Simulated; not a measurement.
Timings for GaAlBSiH4Cl: HF and r²SCAN

GaAlBSiH4Cl has 9 atoms, and is taken here as neutral and with spin multiplicity 1. A run at the r²SCAN-D4/def2-SVP level (120 basis functions) finished in 2.8 s, on 2 threads of an Intel Xeon Platinum 8375C (Ice Lake). Every run below took under ten seconds.

Neighbour distances include: Ga–Cl 2.46 Å, Al–Cl 2.16 Å, Al–Si 2.48 Å, B–Si 1.86 Å. Single points, run with an electronic-structure code. Each one ran with 2 threads of an Intel Xeon Platinum 8375C (Ice Lake).

Method     Basis                     Energy (hartree)  HOMO–LUMO gap (eV)  Wall time  Notes
r²SCAN-D4  def2-SVP (120 functions)  −2943.51072       1.64                2.8 s      no search from other starts
HF         STO-3G (54 functions)     −2906.68328       –                   2.4 s

No cost ratio is given, since the runs differ in settings.

The r²SCAN-D4/def2-SVP run was launched with:
    dft run input.yaml --threads 2 --pin off --max-ram 4350MiB --events-out events.jsonl --progress --plain --runs-dir runs

Times are wall-clock times, each measured once on a shared host, where other jobs can slow it. The times of the program are those of a development build of December 2026. Unless noted, its times include a search for a lower state from other starts. The results hold for the settings shown, and need not be converged.
